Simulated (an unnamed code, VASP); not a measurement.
# Timings for FeAsSe: PBE and r²SCAN

The system is a crystal of composition FeAsSe. A run at the r²SCAN+U level (12 atoms, 5×5×5 k mesh) needed 25 min in VASP, with 1 MPI rank on an Intel Xeon (Emerald Rapids).

Starting cell: 12 atoms, space group P2_1/c, edges of 5.893, 5.836 and 5.935 Å, angles of 90°, 112.9° and 90°, 15.67 Å³ per atom. Relaxation of cell and atoms, run with the unnamed code. Settings: plane waves to 420 eV with PAW; an 8×6×8 k mesh; no spin polarisation; PBE. Result: relaxed volume 15.96 Å³/atom, gap 0.48 eV.

Another cell: 12 atoms, space group P2_1/c, edges of 5.915, 5.825 and 5.915 Å, angles of 90°, 112° and 90°, 15.75 Å³ per atom. Single point with forces and stress, computed with VASP 6.6.1. Settings: plane waves to 660 eV with PAW (As, Fe, Se); a 5×5×5 k mesh; no spin polarisation. r²SCAN+U (U = 3.11 eV on As) took 25 min with 1 MPI rank on an Intel Xeon (Emerald Rapids). Result: gap 0.23 eV, pressure 2.8 GPa, largest force 1.543 eV/Å.

The forces show that the atoms are well away from equilibrium. The time of r²SCAN+U includes a first step with PBE, which took 8.2 min.

Each step of the r²SCAN+U run was launched with `mpirun -np 1 vasp_std > vasp.out`.

Each time is the wall time of a single run on a host shared with other jobs, which makes it rough. The unnamed code was a development build of December 2026. Gaps are read on the k mesh, which can miss the band edges. Results belong to these settings; their convergence is not shown here.
